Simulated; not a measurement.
# SnGe7 at 2 levels of theory: results, times and hardware

The system is a periodic cell of composition SnGe7. A run at the r²SCAN level (64 atoms, 1×1×1 shifted k mesh) needed 9.5 s, on one NVIDIA H100 GPU and 4 threads of an AMD EPYC 7R13 (Zen 3). Every run below took under ten seconds.

Cell: 64 atoms, space group P1, edges of 11.568 Å, angles of 90°, 24.19 Å³ per atom. Single point with forces, populations and analysis of states, run with an electronic-structure code. Settings: plane waves to 500 eV with PAW; a 1×1×1 shifted k mesh; no spin polarisation; symmetry off. r²SCAN took 9.5 s on one NVIDIA H100 GPU and 4 threads of an AMD EPYC 7R13 (Zen 3). Result: gap 0.70 eV, largest force 0.052 eV/Å.

Starting cell: 64 atoms, space group P1, edges of 11.559 Å, angles of 90°, 24.13 Å³ per atom. Relaxation of the atoms and part of the cell, computed with an electronic-structure code. Further output: populations. Settings: plane waves to 420 eV with PAW; a 1×1×1 shifted k mesh; no spin polarisation; symmetry off. PBEsol took 8.7 s on one NVIDIA H100 GPU and 4 threads of an AMD EPYC 7R13 (Zen 3). Result: relaxed volume 24.19 Å³/atom, gap 0.34 eV.

The r²SCAN run was launched with `dft run in.yaml --threads 4 --pin off --max-ram 42750MiB --runs-dir r --events-out ev --progress --plain --backend cuda --devices 0, --max-vram 37GiB`.

Each time is the wall time of a single run on a host shared with other jobs, which makes it rough. Other jobs may have used the GPU too. The program was a development build of December 2026, and later builds may differ in speed. Gaps are read on the k mesh, which can miss the band edges. Results belong to these settings; their convergence is not shown here.
